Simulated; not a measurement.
# Si53O: results and run times by method

The system is a supercell of composition Si53O with a charge of −2 per cell. A run at the HSE06 level (54 atoms, 1×1×1 shifted k mesh) finished in 22 s, on 8 threads of an AMD EPYC 9R45 (Zen 5), building on an earlier run. Every run below took under a minute.

Cell: 54 atoms, edges of 11.603 Å, angles of 60°, 20.46 Å³ per atom. Single points with forces, computed with an electronic-structure code. Settings: no spin polarisation. Hardware for each run: 8 threads of an AMD EPYC 9R45 (Zen 5).
- PBE (plane waves to 420 eV with PAW (an earlier set); 2×2×2 shifted mesh; started from an earlier run; also populations and analysis of states): 3.9 s; gap 0.20 eV, largest force 0.007 eV/Å
- r²SCAN (plane waves to 500 eV with PAW (an earlier set); 2×2×2 shifted mesh): 14 s; gap 0.25 eV, largest force 0.375 eV/Å
- HSE06 (plane waves to 420 eV with PAW (an earlier set); 1×1×1 shifted mesh; started from an earlier run; also populations and analysis of states): 22 s; gap 0.75 eV, largest force 0.413 eV/Å

No ratio to PBE is drawn for r²SCAN or HSE06, since the runs differ in settings. At one k point in this cell, the results of HSE06 may be off.

The HSE06 run was launched with `dft run input.yaml --threads 8 --pin off --max-ram 18841MiB --backend cpu --events-out ev --progress --plain --runs-dir out`.

Each time is the wall time of a single run on a host shared with other jobs, which makes it rough. The program was a development build of December 2026, and later builds may differ in speed. Gaps lie between the cell's highest filled and lowest empty level on the k mesh. Results belong to these settings; their convergence is not shown here.
